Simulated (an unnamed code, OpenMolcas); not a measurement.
Timings for BGeH5: PBE, CCSDT(Q) and more

BGeH5 has 7 atoms, and is taken here as neutral and with spin multiplicity 3, which need not be its ground state. A run at the CCSDT(Q)/cc-pVTZ level (143 basis functions) needed 3.4 min in the unnamed code, on one NVIDIA H100 GPU and 2 threads of an AMD EPYC 7R13 (Zen 3).

Neighbour distances: B–Ge 2.21 Å, Ge–H 1.54 Å, B–H 1.20 Å. Single points, run with the unnamed code.

Method            Basis                    Energy (hartree)  Correlation energy (hartree)  Dipole (D)  Wall time  Hardware                                            Notes
PBE               cc-pVTZ (143 functions)  −2104.37921       –                             –           3.2 s      1 × NVIDIA H100 + 2 threads, AMD EPYC 7R13 (Zen 3)  unrestricted
r²SCAN            cc-pVTZ (143 functions)  −2104.72592       –                             1.95        3.4 s      1 × NVIDIA H100 + 2 threads, AMD EPYC 7R13 (Zen 3)  unrestricted; also forces
HF                cc-pVTZ (143 functions)  −2102.87409       –                             –           2.5 s      1 thread, AMD EPYC 7R13 (Zen 3)                     unrestricted
B3LYP             cc-pVTZ (143 functions)  −2104.80859       –                             –           6.0 s      1 × NVIDIA H100 + 2 threads, AMD EPYC 7R13 (Zen 3)  unrestricted
r²SCANh           cc-pVTZ (143 functions)  −2104.71801       –                             –           4.9 s      1 × NVIDIA H100 + 2 threads, AMD EPYC 7R13 (Zen 3)  unrestricted
ωB97M-V           cc-pVTZ (143 functions)  −2104.59340       –                             1.98        12 s       1 × NVIDIA H100 + 2 threads, AMD EPYC 7R13 (Zen 3)  unrestricted; also forces
B2PLYP            cc-pVTZ (143 functions)  −2104.29723       –                             –           6.5 s      1 × NVIDIA H100 + 2 threads, AMD EPYC 7R13 (Zen 3)  15 frozen orbitals; unrestricted
MP2               cc-pVDZ (66 functions)   −2102.96630       −0.17772                      –           1.5 s      1 thread, Arm Neoverse V1                           15 frozen orbitals; restricted open-shell
RPA@PBE           cc-pVTZ (143 functions)  −2103.30299       −0.46743                      –           6.5 s      1 × NVIDIA H100 + 2 threads, AMD EPYC 7R13 (Zen 3)  15 frozen orbitals; unrestricted
SC-NEVPT2(10,10)  cc-pVDZ (66 functions)   −2102.96860       –                             –           25 s       1 thread, Arm Neoverse V1                           frozen core; restricted open-shell
CCSD(T)           cc-pVTZ (143 functions)  −2103.13801       −0.26390                      –           6.5 s      1 × NVIDIA H100 + 2 threads, AMD EPYC 7R13 (Zen 3)  15 frozen orbitals; unrestricted; also forces
CCSDT(Q)          cc-pVTZ (143 functions)  −2103.13956       −0.26545                      –           3.4 min    1 × NVIDIA H100 + 2 threads, AMD EPYC 7R13 (Zen 3)  15 frozen orbitals; unrestricted

No ratio to PBE/cc-pVTZ is drawn for the higher levels, because of different hardware or settings or searches for a lower state. CCSDT(Q)/cc-pVTZ lies 1.55 millihartree below CCSD(T)/cc-pVTZ.

Another geometry was used too. Neighbour distances: B–Ge 2.06 Å, Ge–H 1.54 Å, B–H 1.19 Å. Single points, run with OpenMolcas 26.06. Settings: aug-cc-pVDZ (104 functions); unrestricted. Each run used 1 thread of an Intel Xeon 6975P-C (Granite Rapids).

Method  Energy (hartree)  Dipole (D)
PBE     −2104.27389       1.96
r²SCAN  −2104.61634       2.06
HF      −2102.76080       2.28
PBE0    −2104.34150       2.05

The CCSDT(Q)/cc-pVTZ run was launched with:
    dft run in.yaml --threads 2 --pin off --events-out ev --progress --plain --max-ram 24576MiB --backend cuda --devices 0, --max-vram 18GiB

Times are wall-clock times, each measured once on a host shared with other jobs, which makes it rough. Other jobs may have used the GPU too. The times of the unnamed code are those of a development build of December 2026. Unless noted, its times include a search for a lower state from other starts. The results hold for the settings shown, and need not be converged.
